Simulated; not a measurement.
# BSi2H7O3 at 2 levels of theory: results, times and hardware

BSi2H7O3 (SMILES OB(O[SiH3])O[SiH3]) has 13 atoms, and is taken here as neutral and with spin multiplicity 3, which need not be its ground state. A run at the r²SCANh/ANO-RCC-VTZP level (286 basis functions) finished in 2.8 min, on 4 threads of an Arm Neoverse V2. Every run below took under five minutes.

Neighbour distances: Si–O 1.65 Å, B–O 1.36 to 1.37 Å, Si–H 1.48 Å, O–H 0.96 Å. Single points, run with an electronic-structure code. Settings: unrestricted. Each run used 4 threads of an Arm Neoverse V2.

| Method | Basis | Energy (hartree) | Dipole (D) | Wall time | Notes |
| --- | --- | --- | --- | --- | --- |
| SVWN5 | def2-TZVPP (306 functions) | −829.60916 | 0.31 | 22 s | also forces |
| r²SCANh | ANO-RCC-VTZP (286 functions) | −835.01654 | – | 2.8 min |  |

No cost ratio is given, since the runs differ in settings.

The r²SCANh/ANO-RCC-VTZP run was launched with `dft run in.yaml --threads 4 --pin off --events-out ev --progress --plain --max-ram 11315MiB`.

Each time is the wall time of a single run on a host shared with other jobs, which makes it rough. The times of the program are those of a development build of December 2026. Unless noted, its times include a search for a lower state from other starts. Results belong to these settings; their convergence is not shown here.
